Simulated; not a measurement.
# What HF and r²SCAN cost for CH5BN

CH5BN (SMILES C=B[NH3+]) has 8 atoms, and is taken here with a charge of +1 and with spin multiplicity 1. A run at the r²SCAN-D4/def2-SVP level (67 basis functions) needed 0.83 s, on 2 threads of an Arm Neoverse V1. Every run below took under ten seconds.

Neighbour distances: B–N 1.49 Å, B–C 1.36 Å, N–H 1.03 Å, C–H 1.08 Å. Single points, computed with an electronic-structure code. Each run used 2 threads of an Arm Neoverse V1.

| Method | Basis | Energy (hartree) | Wall time | Notes |
| --- | --- | --- | --- | --- |
| r²SCAN-D4 | def2-SVP (67 functions) | −120.22544 | 0.83 s | no search from other starts |
| HF | STO-3G (20 functions) | −118.16332 | 0.08 s |  |

No ratio is drawn from the two times, since the runs differ in settings.

The r²SCAN-D4/def2-SVP run was launched with `dft run input.yaml --threads 2 --pin off --max-ram 4350MiB --events-out events.jsonl --progress --plain --runs-dir runs`.

Times are wall-clock times, each measured once on a host shared with other jobs, which makes it rough. The times of the program are those of a development build of December 2026. Unless noted, its times include a search for a lower state from other starts. Results belong to these settings; their convergence is not shown here.
